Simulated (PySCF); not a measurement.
# C7H7N3: results and run times by method

C7H7N3 (SMILES Cc1nnn2ccccc12) has 17 atoms, and is taken here as neutral and with spin multiplicity 1. An NMR calculation at the PBE0/pcSseg-1 level (205 basis functions) finished in 49 s in PySCF, on 1 thread of an Intel Xeon Platinum 8259CL (Cascade Lake).

Neighbour distances: N–N 1.30 to 1.34 Å, C–N 1.35 to 1.38 Å, C–C 1.36 to 1.49 Å, C–H 1.09 to 1.10 Å. NMR calculations, run with PySCF 2.14.0 (with in-house routines). Settings: pcSseg-1 (205 functions); density fitting. Each run used 1 thread of an Intel Xeon Platinum 8259CL (Cascade Lake).

| Method | Mean C shielding (ppm) | Mean H shielding (ppm) | HOMO–LUMO gap (eV) | Wall time | Notes |
| --- | --- | --- | --- | --- | --- |
| PBE0 | 70.7 | 25.44 | 5.08 | 49 s | continuum solvent, methanol |
| mPW1PW91 | 71.4 | 25.80 | 4.92 | 46 s |  |

No cost ratio is given, since the runs differ in settings.

Each time is the wall time of a single run on a shared host, where other jobs can slow it. Results belong to these settings; their convergence is not shown here.
